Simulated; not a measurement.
# Timings for C4H8N2: PBE, CCSD(T) and more

C4H8N2 (SMILES CN=CC(C)=N) has 14 atoms, and is taken here as neutral and with spin multiplicity 1. A run at the CCSD(T)/def2-TZVPP level (298 basis functions) took 3.4 min, on 4 threads of an Intel Xeon 6975P-C (Granite Rapids). Every run below took under five minutes.

Neighbour distances: C–N 1.26 to 1.44 Å, C–C 1.48 to 1.49 Å, N–H 1.02 Å, C–H 1.09 to 1.10 Å. Single points, computed with an electronic-structure code. Hardware for each run: 4 threads of an Intel Xeon 6975P-C (Granite Rapids).

| Method | Basis | Energy (hartree) | Correlation energy (hartree) | HOMO–LUMO gap (eV) | Dipole (D) | Wall time | Notes |
| --- | --- | --- | --- | --- | --- | --- | --- |
| PBE-D4 | def2-TZVPP (298 functions) | −266.48363 | – | 3.58 | 1.18 | 1.9 s | also forces |
| r²SCAN-D4 | def2-TZVPP (298 functions) | −266.65925 | – | 4.03 | 1.20 | 2.6 s | also forces |
| B3LYP-D4 | def2-TZVPP (298 functions) | −266.84062 | – | 5.65 | 1.14 | 3.2 s | also forces |
| PBE0-D4 | def2-TZVPP (298 functions) | −266.50279 | – | 6.10 | – | 1.9 s |  |
| ωB97X-V | def2-TZVPP (298 functions) | −266.73354 | – | 10.84 | – | 4.4 s |  |
| B2PLYP | def2-TZVPP (298 functions) | −266.58556 | – | – | – | 4.5 s | 6 frozen orbitals |
| MP2 | def2-QZVPP (582 functions) | −266.24774 | −1.13552 | – | – | 24 s | 6 frozen orbitals |
| CCSD(T) | def2-TZVPP (298 functions) | −266.25762 | −1.15760 | – | – | 3.4 min | 6 frozen orbitals |

With matching settings and hardware, r²SCAN-D4/def2-TZVPP took about 1.4 times as long as PBE-D4/def2-TZVPP, and B3LYP-D4/def2-TZVPP about 1.7 times. No ratio to PBE-D4/def2-TZVPP is drawn for the other higher levels, since the runs differ in settings.

The CCSD(T)/def2-TZVPP run was launched with `dft run in.yaml --threads 4 --pin off --events-out ev --progress --plain --max-ram 10444MiB`.

Each time is the wall time of a single run on a host shared with other jobs, which makes it rough. The times of the program are those of a development build of December 2026. Unless noted, its times include a search for a lower state from other starts. The results hold for the settings shown, and need not be converged.
